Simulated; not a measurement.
# What r²SCAN and PBE0 cost for C2H4FSn

C2H4FSn has 8 atoms, and is taken here with a charge of +1 and with spin multiplicity 3, which need not be its ground state. A run at the PBE0/def2-TZVPD level (206 basis functions) finished in 44 s, on 1 thread of an Arm Neoverse V1. Every run below took under a minute.

Neighbour distances: Sn–C 2.15 Å, C–F 1.36 Å, C–C 1.53 Å, C–H 1.10 to 1.11 Å. Single point, run with an electronic-structure code. Settings: def2-TZVPD (206 functions); unrestricted; core potential. PBE0 took 44 s on 1 thread of an Arm Neoverse V1. Result: energy −392.28149 hartree.

Another geometry was used too. Neighbour distances: Sn–C 2.24 Å, C–F 1.36 Å, C–C 1.56 Å, C–H 1.10 to 1.12 Å. Single point, computed with an electronic-structure code. Settings: def2-SVP (88 functions); unrestricted; no search from other starts; core potential. r²SCAN-D4 took 8.4 s on 1 thread of an Arm Neoverse V1. Result: energy −392.23643 hartree.

The PBE0/def2-TZVPD run was launched with `dft run input.yaml --threads 1 --pin off --max-ram 2610MiB --events-out events.jsonl --progress --plain --runs-dir runs`.

Each time is the wall time of a single run on a host shared with other jobs, which makes it rough. The times of the program are those of a development build of December 2026. Unless noted, its times include a search for a lower state from other starts. The results hold for the settings shown, and need not be converged.
